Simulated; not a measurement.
# Ca2CuO3 at 6 levels of theory: results, times and hardware

The system is a crystal of composition Ca2CuO3. A run at the HSE06 level (12 atoms, 8×4×4 k mesh) finished in 6.2 min, on 8 threads of an Intel Xeon Platinum 8488C (Sapphire Rapids).

Cell: 12 atoms, space group Immm, edges of 3.262, 7.516 and 6.629 Å, angles of 73.5°, 75.8° and 90°, 12.55 Å³ per atom. Single points with forces and stress, run with an electronic-structure code.

| Method | Basis | k mesh | Gap (eV) | Pressure (GPa) | Largest force (eV/Å) | Wall time | Hardware | Notes |
| --- | --- | --- | --- | --- | --- | --- | --- | --- |
| PBE | PAW, 420 eV | 8×4×4 | none | 2.2 | 0.169 | 12 s | 4 threads, Arm Neoverse V1 | no spin polarisation |
| PBEsol | PAW, 420 eV | 8×4×4 | none | −3.4 | 0.146 | 11 s | 2 threads, Intel Xeon 6975P-C (Granite Rapids) | no spin polarisation |
| r²SCAN | PAW, 500 eV | 8×4×4 | none | −1.6 | 0.130 | 17 s | 4 threads, Intel Xeon Platinum 8488C (Sapphire Rapids) | no spin polarisation |
| HF | PAW, 420 eV | 5×3×3 | 12.15 | 6.0 | 0.629 | 2.3 min | 8 threads, Intel Xeon 6975P-C (Granite Rapids) | spin-polarised; also populations and fields on a grid |
| HSE06 | PAW, 420 eV | 8×4×4 | 3.37 | −0.5 | 0.116 | 6.2 min | 8 threads, Intel Xeon Platinum 8488C (Sapphire Rapids) | spin-polarised; also populations and fields on a grid |

No ratio to PBE is drawn for r²SCAN or HSE06, since the runs differ in hardware and settings.

The starting cell is the same as above. Relaxations of cell and atoms, run with an electronic-structure code. Further output: populations and fields on a grid. Settings: an 8×4×4 k mesh; spin-polarised. Each one ran with 4 threads of an Intel Xeon 6975P-C (Granite Rapids).

| Method | Basis | Relaxed volume (Å³/atom) | Gap (eV) | Wall time |
| --- | --- | --- | --- | --- |
| LDA | PAW, 420 eV | 11.73 | 0.07 | 79 s |
| r²SCAN | PAW, 500 eV | 12.40 | 1.13 | 1.9 min |

No ratio is drawn from the two times, since the runs differ in settings.

The HSE06 run was launched with `dft run input.yaml --threads 8 --pin off --max-ram 24576MiB --backend cpu --events-out ev --progress --plain --runs-dir out`.

Times are wall-clock times, each measured once on a host shared with other jobs, which makes it rough. The times of the program are those of a development build of December 2026. With spin, its times can include a search for a lower state. Gaps are read on the k mesh, which can miss the band edges. Some runs may not have reached the lowest state. The results hold for the settings shown, and need not be converged.
